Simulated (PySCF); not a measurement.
# The cost of calculations on CH5Al2Cl2F

CH5Al2Cl2F (SMILES [CH3][AlH-]1[Cl+][AlH-]([F])[Cl+]1) has 11 atoms, and is taken here as neutral and with spin multiplicity 1. An NMR calculation at the B3LYP/pcSseg-1 level (155 basis functions) needed 13 s in PySCF, on 1 thread of an Arm Neoverse V2. Every run below took under a minute.

Neighbour distances include: Al–Cl 2.28 to 2.34 Å, Al–F 1.66 Å, Al–C 1.94 Å, Al–H 1.57 to 1.58 Å. NMR calculations, computed with PySCF 2.14.0 (with in-house routines). Settings: pcSseg-1 (155 functions); density fitting. Each run used 1 thread of an Arm Neoverse V2.
- BP86: 16 s; mean C shielding 185.3 ppm, mean H shielding 29.44 ppm, HOMO–LUMO gap 6.07 eV
- PBE: 16 s; mean C shielding 185.7 ppm, mean H shielding 29.37 ppm, HOMO–LUMO gap 5.98 eV
- B3LYP: 13 s; mean C shielding 185.4 ppm, mean H shielding 29.67 ppm, HOMO–LUMO gap 7.65 eV

With matching settings and hardware, B3LYP took about 0.83 times as long as PBE. A ratio under one can come from fewer iterations or a quieter host.

Times are wall-clock times, each measured once on a shared host, where other jobs can slow it. Results belong to these settings; their convergence is not shown here.
